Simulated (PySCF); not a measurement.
The cost of calculations on C2H11OPSi2

C2H11OPSi2 (SMILES CO[SiH2]P[SiH2]C) has 17 atoms, and is taken here as neutral and with spin multiplicity 1. An NMR calculation at the PBE0/MINI level (53 basis functions) took 4.7 s in PySCF, on 1 thread of an Arm Neoverse V1. Every run below took under a minute.

Neighbour distances include: Si–P 2.24 Å, Si–O 1.62 Å, Si–C 1.90 Å, C–O 1.40 Å. NMR calculations, run with PySCF 2.14.0 (with in-house routines). Settings: density fitting. Each run used 1 thread of an Arm Neoverse V1.

Method  Basis                    Mean C shielding (ppm)  Mean H shielding (ppm)  HOMO–LUMO gap (eV)  Wall time
BLYP    IGLO-II (237 functions)  153.7                   29.10                   5.20                37 s
PBE0    MINI (53 functions)      196.5                   29.05                   7.64                4.7 s

No cost ratio is given, since the runs differ in settings.

Each time is the wall time of a single run on a shared host, where other jobs can slow it. The results hold for the settings shown, and need not be converged.
